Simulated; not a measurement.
# What HF and r²SCAN cost for C4H6Mg

C4H6Mg has 11 atoms, and is taken here as neutral and with spin multiplicity 1. A run at the r²SCAN-D4/def2-SVP level (104 basis functions) took 1.7 s, on 2 threads of an Intel Xeon at 2.7 GHz.

Neighbour distances: Mg–C 2.09 to 2.48 Å, C–C 1.29 to 1.50 Å, Mg–H 1.64 Å, C–H 1.08 to 1.09 Å. Single points, computed with an electronic-structure code. Each one ran with 2 threads of an Intel Xeon at 2.7 GHz.
- r²SCAN-D4 (def2-SVP, 104 functions; no search from other starts): 1.7 s; energy −355.71650 hartree
- HF (STO-3G, 35 functions): 0.24 s; energy −350.10303 hartree

No cost ratio is given, since the runs differ in settings.

The r²SCAN-D4/def2-SVP run was launched with `dft run input.yaml --threads 2 --pin off --max-ram 4350MiB --events-out events.jsonl --progress --plain --runs-dir runs`.

Times are wall-clock times, each measured once on a shared host, where other jobs can slow it. The program was a development build of December 2026, and later builds may differ in speed. Unless noted, its times include a search for a lower state from other starts. Results belong to these settings; their convergence is not shown here.
